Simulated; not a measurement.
# Timings for Sr8Ti8GeO23: PBEsol and HSE06

The system is a supercell of composition Sr8Ti8GeO23 with a charge of −2 per cell. A run at the HSE06 level (40 atoms, 1×1×1 shifted k mesh) took 1.7 min, on 7 threads of an Arm Neoverse V2. Every run below took under five minutes.

Starting cell: 40 atoms, edges of 7.783 Å, angles of 90°, 11.79 Å³ per atom. Relaxation of the atoms, run with an electronic-structure code. Further output: populations. Settings: plane waves to 420 eV with PAW; a 1×1×1 shifted k mesh; no spin polarisation; symmetry off. PBEsol took 79 s on 7 threads of an Arm Neoverse V2. Result: gap 0.18 eV.

Cell: 40 atoms, edges of 7.783 Å, angles of 90°, 11.79 Å³ per atom. Its atoms' positions may differ from those above. Single point with forces, populations and analysis of states, computed with an electronic-structure code. Settings: plane waves to 420 eV with PAW; a 1×1×1 shifted k mesh; no spin polarisation; symmetry off. HSE06 took 1.7 min on 7 threads of an Arm Neoverse V2. Result: gap 0.66 eV, largest force 0.749 eV/Å.

The forces show that the atoms are well away from equilibrium.

The HSE06 run was launched with `dft run in.yaml --threads 7 --pin off --max-ram 13300MiB --runs-dir r --events-out ev --progress --plain`.

Times are wall-clock times, each measured once on a shared host, where other jobs can slow it. The times of the program are those of a development build of December 2026. Gaps lie between the cell's highest filled and lowest empty level on the k mesh. The 1×1×1 mesh is coarse, and a denser one would cost more. The results hold for the settings shown, and need not be converged.
